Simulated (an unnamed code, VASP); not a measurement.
# SbP: results and run times by method

The system is a crystal of composition SbP. A relaxation of cell and atoms at the r²SCAN level (2 atoms, 16×16×16 k mesh) took 16 min in VASP, with 1 MPI rank on an Intel Xeon Platinum 8481C (Sapphire Rapids).

Starting cell: 2 atoms, space group F-43m, edges of 4.452 Å, angles of 60°, 31.19 Å³ per atom. Relaxation of cell and atoms, run with VASP 6.6.1. Settings: plane waves to 550 eV with PAW (P, Sb); a 16×16×16 k mesh; no spin polarisation. r²SCAN took 16 min with 1 MPI rank on an Intel Xeon Platinum 8481C (Sapphire Rapids). Result: relaxed volume 30.89 Å³/atom, no gap.

The time of r²SCAN includes a first relaxation with PBE, which took 2.8 min.

Starting cell: 2 atoms, space group F-43m, edges of 4.131 Å, angles of 60°, 24.93 Å³ per atom. Relaxation of cell and atoms, run with the unnamed code. Settings: plane waves to 420 eV with PAW; an 11×11×11 k mesh; no spin polarisation; PBEsol on 1 thread of an Arm Neoverse V1. Result: relaxed volume 29.85 Å³/atom, no gap.

Each step of the r²SCAN run was launched with `mpirun -np 1 vasp_std > vasp.out`.

Times are wall-clock times, each measured once on a shared host, where other jobs can slow it. The unnamed code was a development build of December 2026. Results belong to these settings; their convergence is not shown here.
